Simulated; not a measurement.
# B2SiH6 at 8 levels of theory: results, times and hardware

B2SiH6 has 9 atoms, and is taken here with a charge of +1 and with spin multiplicity 2. A run at the CCSD(T)/def2-TZVPP level (188 basis functions) finished in 4.2 min, on 2 threads of an Intel Xeon Platinum 8581C (Emerald Rapids). Every run below took under five minutes.

Neighbour distances: B–Si 2.03 Å, B–B 1.61 Å, Si–H 1.49 Å, B–H 1.20 Å. Single points, run with an electronic-structure code. Settings: unrestricted. Hardware for each run: 2 threads of an Intel Xeon Platinum 8581C (Emerald Rapids).

| Method | Basis | Energy (hartree) | Correlation energy (hartree) | Wall time | Notes |
| --- | --- | --- | --- | --- | --- |
| PBE-D4 | def2-TZVPP (188 functions) | −342.13399 | – | 3.4 s |  |
| r²SCAN-D4 | def2-TZVPP (188 functions) | −342.31437 | – | 6.0 s |  |
| B3LYP-D4 | def2-TZVPP (188 functions) | −342.42540 | – | 3.7 s |  |
| PBE0-D4 | def2-TZVPP (188 functions) | −342.17726 | – | 3.6 s |  |
| ωB97M-V | def2-TZVPP (188 functions) | −342.30059 | – | 8.0 s |  |
| B2PLYP | def2-TZVPP (188 functions) | −342.19226 | – | 5.0 s | 7 frozen orbitals |
| MP2 | def2-QZVPP (364 functions) | −341.73734 | −0.31391 | 20 s | 7 frozen orbitals |
| CCSD(T) | def2-TZVPP (188 functions) | −341.77535 | −0.36390 | 4.2 min | 7 frozen orbitals |

No ratio to PBE-D4/def2-TZVPP is drawn for the higher levels, because of different settings or searches for a lower state.

The CCSD(T)/def2-TZVPP run was launched with `dft run in.yaml --threads 2 --pin off --events-out ev --progress --plain --max-ram 4352MiB`.

Each time is the wall time of a single run on a host shared with other jobs, which makes it rough. The times of the program are those of a development build of December 2026. Unless noted, its times include a search for a lower state from other starts. Results belong to these settings; their convergence is not shown here.
